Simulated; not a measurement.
CH7BFNSi: results and run times by method

CH7BFNSi has 12 atoms, and is taken here as neutral and with spin multiplicity 1. A run at the CCSD(T)/def2-TZVPP level (264 basis functions) finished in 2.1 min, on 4 threads of an AMD EPYC 7R43 (Zen 3).

Neighbour distances include: Si–F 1.62 Å, Si–C 1.92 Å, B–Si 2.01 Å, C–N 1.51 Å. Single points, computed with an electronic-structure code. Hardware for each run: 4 threads of an AMD EPYC 7R43 (Zen 3).

Method     Basis                       Energy (hartree)  Correlation energy (hartree)  HOMO–LUMO gap (eV)  Dipole (D)  Wall time  Notes
PBE-D4     def2-TZVPP (264 functions)  −510.99970        –                             4.75                4.48        2.1 s      also forces
r²SCAN-D4  def2-TZVPP (264 functions)  −511.26625        –                             5.60                4.51        3.7 s      also forces
PBE0-D4    def2-TZVPP (264 functions)  −511.04724        –                             6.78                –           2.4 s
ωB97M-V    def2-TZVPP (264 functions)  −511.29808        –                             10.38               4.47        9.0 s      also forces
ωB97X-V    def2-TZVPP (264 functions)  −511.29522        –                             11.01               –           6.0 s
B2PLYP     def2-TZVPP (264 functions)  −511.12140        –                             –                   –           5.0 s      9 frozen orbitals
MP2        def2-QZVPP (508 functions)  −510.55617        −0.94514                      –                   –           20 s       9 frozen orbitals
CCSD(T)    def2-TZVPP (264 functions)  −510.54682        −0.95527                      –                   –           2.1 min    9 frozen orbitals

On like hardware and at like settings, r²SCAN-D4/def2-TZVPP took about 1.7 times as long as PBE-D4/def2-TZVPP, and ωB97M-V/def2-TZVPP about 4.3 times. No ratio to PBE-D4/def2-TZVPP is drawn for the other higher levels, since the runs differ in settings.

The CCSD(T)/def2-TZVPP run was launched with:
    dft run in.yaml --threads 4 --pin off --events-out ev --progress --plain --max-ram 10444MiB

Each time is the wall time of a single run on a shared host, where other jobs can slow it. The times of the program are those of a development build of December 2026. Unless noted, its times include a search for a lower state from other starts. The results hold for the settings shown, and need not be converged.
